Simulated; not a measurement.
# What B3LYP5 and PBE-QIDH cost for C3H5ClOS

C3H5ClOS has 11 atoms, and is taken here with a charge of +1 and with spin multiplicity 2. A run at the PBE-QIDH/def2-SVP level (117 basis functions) needed 19 s, on 4 threads of an Arm Neoverse V1. Every run below took under a minute.

Neighbour distances include: C–Cl 1.79 Å, C–S 1.62 Å, C–O 1.32 to 1.42 Å, C–C 1.50 Å. Single point with forces, run with an electronic-structure code. Settings: ANO-RCC-VTZP (258 functions); unrestricted. B3LYP5 took 33 s on 4 threads of an Arm Neoverse V1. Result: energy −1053.12412 hartree.

Another geometry was used too. Neighbour distances include: C–Cl 1.58 Å, C–S 1.86 Å, C–O 1.53 Å, C–C 1.32 Å. No bond of normal length joins CH2, C2HClOS, H and H, which come within 1.37 Å. The geometry need not be a minimum. Single point with forces, computed with an electronic-structure code. Settings: def2-SVP (117 functions); unrestricted. PBE-QIDH (14 frozen orbitals) took 19 s on 4 threads of an Arm Neoverse V1. Result: energy −1049.05175 hartree.

The PBE-QIDH/def2-SVP run was launched with `dft run in.yaml --threads 4 --pin off --events-out ev --progress --plain --max-ram 10444MiB`.

Times are wall-clock times, each measured once on a host shared with other jobs, which makes it rough. The program was a development build of December 2026, and later builds may differ in speed. Unless noted, its times include a search for a lower state from other starts. The results hold for the settings shown, and need not be converged.
